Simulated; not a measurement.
# C3H3NO: results and run times by method

C3H3NO (SMILES N#CCC=O) has 8 atoms, and is taken here as neutral and with spin multiplicity 3, which need not be its ground state. A run at the PBE0/def2-TZVPD level (215 basis functions) took 2.5 s, on 4 threads of an Intel Xeon Platinum 8488C (Sapphire Rapids). Every run below took under ten seconds.

Neighbour distances: C–O 1.20 Å, C–N 1.16 Å, C–C 1.46 to 1.53 Å, C–H 1.11 to 1.12 Å. Single point, run with an electronic-structure code. Settings: def2-TZVPD (215 functions); unrestricted. PBE0 took 2.5 s on 4 threads of an Intel Xeon Platinum 8488C (Sapphire Rapids). Result: energy −245.73879 hartree.

Another geometry was used too. Neighbour distances: C–O 1.19 Å, C–N 1.14 Å, C–C 1.44 to 1.52 Å, C–H 1.09 to 1.11 Å. Single point, computed with an electronic-structure code. Settings: def2-SVP (85 functions); unrestricted; no search from other starts. r²SCAN-D4 took 0.78 s on 4 threads of an Intel Xeon Platinum 8488C (Sapphire Rapids). Result: energy −245.59953 hartree.

The PBE0/def2-TZVPD run was launched with `dft run input.yaml --threads 4 --pin off --max-ram 8700MiB --events-out events.jsonl --progress --plain --runs-dir runs`.

Each time is the wall time of a single run on a shared host, where other jobs can slow it. The times of the program are those of a development build of December 2026. Unless noted, its times include a search for a lower state from other starts. The results hold for the settings shown, and need not be converged.
